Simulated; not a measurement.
# Ba8Hf5Zr3O24 at 2 levels of theory: results, times and hardware

The system is a periodic cell of composition Ba8Hf5Zr3O24. A run at the HSE06 level (40 atoms, 1×1×1 k mesh) finished in 14 s, on one NVIDIA GB300 GPU and 8 threads of an Arm Neoverse V2. Every run below took under a minute.

Cell: 40 atoms, edges of 8.332 Å, angles of 90°, 14.46 Å³ per atom. Single point with forces, populations and analysis of states, run with an electronic-structure code. Settings: plane waves to 420 eV with PAW; a 1×1×1 k mesh; no spin polarisation. HSE06 took 14 s on one NVIDIA GB300 GPU and 8 threads of an Arm Neoverse V2. Result: gap 4.84 eV, largest force 0.125 eV/Å.

Starting cell: 40 atoms, space group P1, edges of 8.333 Å, angles of 90°, 14.47 Å³ per atom. Relaxation of the atoms and part of the cell, computed with an electronic-structure code. Further output: populations. Settings: plane waves to 420 eV with PAW; a 1×1×1 shifted k mesh; no spin polarisation; symmetry off. PBEsol took 8.8 s on one NVIDIA GB300 GPU and 8 threads of an Arm Neoverse V2. Result: relaxed volume 14.46 Å³/atom, gap 4.23 eV.

Times are wall-clock times, each measured once on a shared host, where other jobs can slow it. Other jobs may have used the GPU too. The program was a development build of December 2026, and later builds may differ in speed. Gaps are read on the k mesh, which can miss the band edges. The 1×1×1 mesh is coarse, and a denser one would cost more. Results belong to these settings; their convergence is not shown here.
